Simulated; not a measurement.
# C2HInO at 2 levels of theory: results, times and hardware

C2HInO (SMILES [CH]1=[C]2[O][In]12) has 5 atoms, and is taken here as neutral and with spin multiplicity 1. A run at the r²SCAN-D4/def2-SVP level (73 basis functions) needed 2.2 s, on 1 thread of an Arm Neoverse V1. Every run below took under ten seconds.

Neighbour distances include: In–O 2.33 Å, In–C 2.42 to 2.63 Å, C–O 1.24 Å, C–C 1.24 Å. Single points, run with an electronic-structure code. Each one ran with 1 thread of an Arm Neoverse V1.
- r²SCAN-D4 (def2-SVP, 73 functions; no search from other starts; core potential): 2.2 s; energy −342.00743 hartree
- HF (STO-3G, 43 functions): 0.56 s; energy −5831.98047 hartree

No cost ratio is given, since the runs differ in settings.

The r²SCAN-D4/def2-SVP run was launched with `dft run input.yaml --threads 1 --pin off --max-ram 2610MiB --events-out events.jsonl --progress --plain --runs-dir runs`.

Times are wall-clock times, each measured once on a host shared with other jobs, which makes it rough. The times of the program are those of a development build of December 2026. Unless noted, its times include a search for a lower state from other starts. The results hold for the settings shown, and need not be converged.
